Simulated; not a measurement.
# C4H4N2O at 3 levels of theory: results, times and hardware

C4H4N2O (SMILES O=Cc1cc[nH]n1) has 11 atoms, and is taken here as neutral and with spin multiplicity 1. A run at the CCSD(T)/def2-SVP level (118 basis functions) finished in 29 s, on 2 threads of an Arm Neoverse V1. Every run below took under a minute.

Neighbour distances include: C–O 1.21 Å, N–N 1.33 Å, C–N 1.34 to 1.37 Å, C–C 1.38 to 1.47 Å. Single points, run with an electronic-structure code. Each run used 2 threads of an Arm Neoverse V1.

| Method | Basis | Energy (hartree) | Correlation energy (hartree) | Wall time | Notes |
| --- | --- | --- | --- | --- | --- |
| MP2 | def2-TZVPP (273 functions) | −338.91219 | −1.25826 | 12 s | 7 frozen orbitals |
| CCSD(T) | def2-SVP (118 functions) | −338.36002 | −1.09375 | 29 s | 7 frozen orbitals |

No ratio is drawn from the two times, since the runs differ in settings.

Another geometry was used too. Neighbour distances include: C–O 1.20 Å, N–N 1.31 Å, C–N 1.33 to 1.35 Å, C–C 1.37 to 1.46 Å. Single point, run with an electronic-structure code. Settings: def2-SVP (118 functions); no search from other starts. r²SCAN-D4 took 2.5 s on 2 threads of an Arm Neoverse V1. Result: energy −339.08976 hartree, HOMO–LUMO gap 3.72 eV.

The CCSD(T)/def2-SVP run was launched with `dft run input.yaml --threads 2 --pin off --max-ram 5220MiB --events-out events.jsonl --progress --plain --runs-dir runs`.

Each time is the wall time of a single run on a host shared with other jobs, which makes it rough. The times of the program are those of a development build of December 2026. Unless noted, its times include a search for a lower state from other starts. Results belong to these settings; their convergence is not shown here.
